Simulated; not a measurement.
The cost of calculations on C5H5BrS2

C5H5BrS2 (SMILES CSc1ccsc1Br) has 13 atoms, and is taken here as neutral and with spin multiplicity 1. A run at the CCSD(T)/def2-SVP level (163 basis functions) needed 70 s, on 4 threads of an Arm Neoverse V1. Every run below took under five minutes.

Neighbour distances: C–Br 1.86 Å, C–S 1.72 to 1.81 Å, C–C 1.37 to 1.43 Å, C–H 1.09 to 1.10 Å. Single points, run with an electronic-structure code. Hardware for each run: 4 threads of an Arm Neoverse V1.

Method   Basis                       Energy (hartree)  Correlation energy (hartree)  Wall time  Notes
MP2      def2-TZVPP (357 functions)  −3561.22534       −1.43813                      17 s       24 frozen orbitals
CCSD(T)  def2-SVP (163 functions)    −3560.23484       −1.25859                      70 s       24 frozen orbitals

No cost ratio is given, since the runs differ in settings.

Another geometry was used too. Neighbour distances: C–Br 1.88 Å, C–S 1.72 to 1.82 Å, C–C 1.35 to 1.42 Å, C–H 1.07 to 1.09 Å. Single point, run with an electronic-structure code. Settings: def2-SVP (163 functions); no search from other starts. r²SCAN-D4 took 3.3 s on 4 threads of an Arm Neoverse V1. Result: energy −3563.18758 hartree.

The CCSD(T)/def2-SVP run was launched with:
    dft run input.yaml --threads 4 --pin off --max-ram 7830MiB --events-out events.jsonl --progress --plain --runs-dir runs

Times are wall-clock times, each measured once on a host shared with other jobs, which makes it rough. The times of the program are those of a development build of December 2026. Unless noted, its times include a search for a lower state from other starts. Results belong to these settings; their convergence is not shown here.
